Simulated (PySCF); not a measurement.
# Timings for C7H11F: B97-D, PBE0 and more

C7H11F (SMILES CC1C2CC(C2)C1F) has 19 atoms, and is taken here as neutral and with spin multiplicity 1. An NMR calculation at the PBE0/pcSseg-1 level (191 basis functions) needed 27 s in PySCF, on 1 thread of an Arm Neoverse V1. Every run below took under a minute.

Neighbour distances: C–F 1.38 Å, C–C 1.52 to 1.55 Å, C–H 1.09 Å. NMR calculations with field gradients, computed with PySCF 2.14.0 (with in-house routines). Settings: pcSseg-1 (191 functions); density fitting. Each one ran with 1 thread of an Arm Neoverse V1.

| Method | Mean C shielding (ppm) | Mean H shielding (ppm) | HOMO–LUMO gap (eV) | Wall time | Notes |
| --- | --- | --- | --- | --- | --- |
| B97-D | 132.6 | 29.80 | 7.91 | 26 s | continuum solvent, tetrahydrofuran |
| BLYP | 126.9 | 29.82 | 7.48 | 44 s |  |
| PBE0 | 139.3 | 29.80 | 9.90 | 27 s |  |

No ratio to B97-D is drawn for PBE0, since the runs differ in settings.

Times are wall-clock times, each measured once on a shared host, where other jobs can slow it. Results belong to these settings; their convergence is not shown here.
